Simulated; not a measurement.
Timings for Ta36N61: PBEsol, HSE06 and more

The system is a supercell of composition Ta36N61 with a charge of −1 per cell. A run at the HSE06 level (97 atoms, 1×1×1 k mesh) finished in 14 s, on one NVIDIA H100 GPU and 4 threads of an AMD EPYC 7R13 (Zen 3), building on an earlier run. Every run below took under a minute.

Cell: 97 atoms, edges of 11.632, 10.924 and 10.235 Å, angles of 90°, 90° and 110.8°, 12.53 Å³ per atom. Single points with forces, computed with an electronic-structure code. Settings: no spin polarisation. Each run used one NVIDIA H100 GPU and 4 threads of an AMD EPYC 7R13 (Zen 3).

Method  Basis                         k mesh         Gap (eV)  Largest force (eV/Å)  Wall time  Notes
PBEsol  PAW (an earlier set), 420 eV  2×2×2 shifted  1.50      0.312                 11 s       started from an earlier run; also populations and analysis of states
r²SCAN  PAW (an earlier set), 500 eV  1×1×1          1.51      0.259                 3.0 s
HSE06   PAW (an earlier set), 420 eV  1×1×1          2.17      0.382                 14 s       started from an earlier run; also populations and analysis of states

No ratio to PBEsol is drawn for r²SCAN or HSE06, since the runs differ in settings.

Each time is the wall time of a single run on a shared host, where other jobs can slow it. Other jobs may have used the GPU too. The times of the program are those of a development build of December 2026. Gaps lie between the cell's highest filled and lowest empty level on the k mesh. Results belong to these settings; their convergence is not shown here.
